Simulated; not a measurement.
# How long does r²SCAN take for Cu?

The system is a periodic cell of composition Cu. A run at the r²SCAN level (36 atoms, 3×3×2 k mesh) took 11 s, on one NVIDIA H100 GPU and 2 threads of an AMD EPYC 7R13 (Zen 3).

Cell: 36 atoms, space group Fm-3m, edges of 7.701, 7.701 and 10.268 Å, angles of 60°, 11.96 Å³ per atom. Single points with forces and stress, computed with an electronic-structure code. Settings: a 3×3×2 k mesh; no spin polarisation. Each one ran with one NVIDIA H100 GPU and 2 threads of an AMD EPYC 7R13 (Zen 3).

| Method | Basis | Gap (eV) | Pressure (GPa) | Wall time |
| --- | --- | --- | --- | --- |
| LDA | PAW (an earlier set), 420 eV | none | −13.7 | 27 s |
| PBEsol | PAW (an earlier set), 420 eV | none | −7.9 | 17 s |
| r²SCAN | PAW (an earlier set), 500 eV | none | −6.0 | 11 s |

No ratio to LDA is drawn for r²SCAN, since the runs differ in settings.

Each time is the wall time of a single run on a shared host, where other jobs can slow it. Other jobs may have used the GPU too. The program was a development build of December 2026, and later builds may differ in speed. The results hold for the settings shown, and need not be converged.
